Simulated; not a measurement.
# CuAl2: results and run times by method

CuAl2 has 3 atoms, and is taken here with a charge of −1 and with spin multiplicity 1. A run at the PBE0-D4/def2-TZVPD level (134 basis functions) took 7.0 s, on 2 threads of an Arm Neoverse V2. Every run below took under ten seconds.

Neighbour distances: Cu–Al 2.44 Å, Al–Al 2.50 Å. Single points, run with an electronic-structure code. Settings: def2-TZVPD (134 functions). Hardware for each run: 2 threads of an Arm Neoverse V2.
- PBE-D4 (no search from other starts; started from an earlier run): 1.5 s; energy −2124.91478 hartree
- r²SCAN-D4 (no search from other starts; started from an earlier run): 3.8 s; energy −2125.34000 hartree, HOMO–LUMO gap 0.07 eV
- PBE0-D4: 7.0 s; energy −2124.93257 hartree, HOMO–LUMO gap 1.12 eV

No ratio to PBE-D4 is drawn for r²SCAN-D4 or PBE0-D4, because of different settings or a start from an earlier run. The highest filled level lies above zero in at least one run, where the extra charge is then held only by the finite basis.

The PBE0-D4 run was launched with `dft run in.yaml --threads 2 --pin off --events-out ev --progress --plain --max-ram 4352MiB`.

Times are wall-clock times, each measured once on a host shared with other jobs, which makes it rough. The program was a development build of December 2026, and later builds may differ in speed. Unless noted, its times include a search for a lower state from other starts. The results hold for the settings shown, and need not be converged.
